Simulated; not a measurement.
# What PBE and r²SCAN cost for SiCl4

The system is a crystal of composition SiCl4. A run at the r²SCAN level (5 atoms, 4×4×4 k mesh) needed 30 s, on 1 thread of an Arm Neoverse V1, building on an earlier run.

Cell: 5 atoms, space group I-43m, edges of 6.686 Å, angles of 109.5°, 46.02 Å³ per atom. Single points, computed with an electronic-structure code. Settings: a 4×4×4 k mesh; no spin polarisation; started from an earlier run. Each one ran with 1 thread of an Arm Neoverse V1.

| Method | Basis | Gap (eV) | Wall time | Notes |
| --- | --- | --- | --- | --- |
| PBE | PAW, 420 eV | 5.59 | 13 s | also bands on a path |
| r²SCAN | PAW, 500 eV | 6.39 | 30 s | also analysis of states |

No cost ratio is given, since the runs differ in settings.

The r²SCAN run was launched with `dft run input.yaml --threads 1 --pin off --max-ram 2560MiB --backend cpu --events-out ev --progress --plain --runs-dir out`.

Each time is the wall time of a single run on a shared host, where other jobs can slow it. The program was a development build of December 2026, and later builds may differ in speed. Gaps are read on the k mesh, which can miss the band edges. Results belong to these settings; their convergence is not shown here.
